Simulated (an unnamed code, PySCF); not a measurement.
# C4H5N3O at 3 levels of theory: results, times and hardware

C4H5N3O (SMILES COc1cnncn1) has 13 atoms, and is taken here as neutral and with spin multiplicity 1. An NMR calculation at the PBE0/pcSseg-1 level (161 basis functions) finished in PySCF.

Neighbour distances include: C–O 1.32 to 1.42 Å, N–N 1.31 Å, C–N 1.31 to 1.33 Å, C–C 1.42 Å. Single points, run with the unnamed code. Hardware for each run: 4 threads of an Arm Neoverse V1.
- r²SCAN-D4 (def2-SVP, 137 functions; no search from other starts): 1.7 s; energy −394.35285 hartree
- HF (STO-3G, 45 functions): 0.18 s; energy −387.52891 hartree

No ratio is drawn from the two times, since the runs differ in settings.

Neighbour distances include: C–O 1.32 to 1.42 Å, N–N 1.31 Å, C–N 1.31 to 1.33 Å, C–C 1.42 Å. NMR calculation with field gradients and fields on a grid, computed with PySCF 2.14.0 (with in-house routines). Settings: pcSseg-1 (161 functions); density fitting; PBE0. Result: mean C shielding 53.6 ppm, mean H shielding 25.45 ppm, HOMO–LUMO gap 5.24 eV.

The r²SCAN-D4/def2-SVP run was launched with `dft run input.yaml --threads 4 --pin off --max-ram 7830MiB --events-out events.jsonl --progress --plain --runs-dir runs`.

Each time is the wall time of a single run on a host shared with other jobs, which makes it rough. The times of the unnamed code are those of a development build of December 2026. Unless noted, its times include a search for a lower state from other starts. The results hold for the settings shown, and need not be converged.
